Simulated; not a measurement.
# What HF and r²SCAN cost for GaSi2H2OF

GaSi2H2OF has 7 atoms, and is taken here as neutral and with spin multiplicity 1. A run at the r²SCAN-D4/def2-SVP level (106 basis functions) needed 1.2 s, on 2 threads of an Intel Xeon 6975P-C (Granite Rapids). Every run below took under ten seconds.

Neighbour distances include: Ga–Si 2.49 to 2.74 Å, Ga–F 1.89 Å, Si–O 1.63 to 1.66 Å, Ga–H 1.66 Å. Single points, run with an electronic-structure code. Each one ran with 2 threads of an Intel Xeon 6975P-C (Granite Rapids).

| Method | Basis | Energy (hartree) | HOMO–LUMO gap (eV) | Wall time | Notes |
| --- | --- | --- | --- | --- | --- |
| r²SCAN-D4 | def2-SVP (106 functions) | −2679.41129 | 2.00 | 1.2 s | no search from other starts |
| HF | STO-3G (48 functions) | −2645.05059 | – | 0.28 s |  |

No ratio is drawn from the two times, since the runs differ in settings.

The r²SCAN-D4/def2-SVP run was launched with `dft run input.yaml --threads 2 --pin off --max-ram 4350MiB --events-out events.jsonl --progress --plain --runs-dir runs`.

Times are wall-clock times, each measured once on a host shared with other jobs, which makes it rough. The program was a development build of December 2026, and later builds may differ in speed. Unless noted, its times include a search for a lower state from other starts. The results hold for the settings shown, and need not be converged.
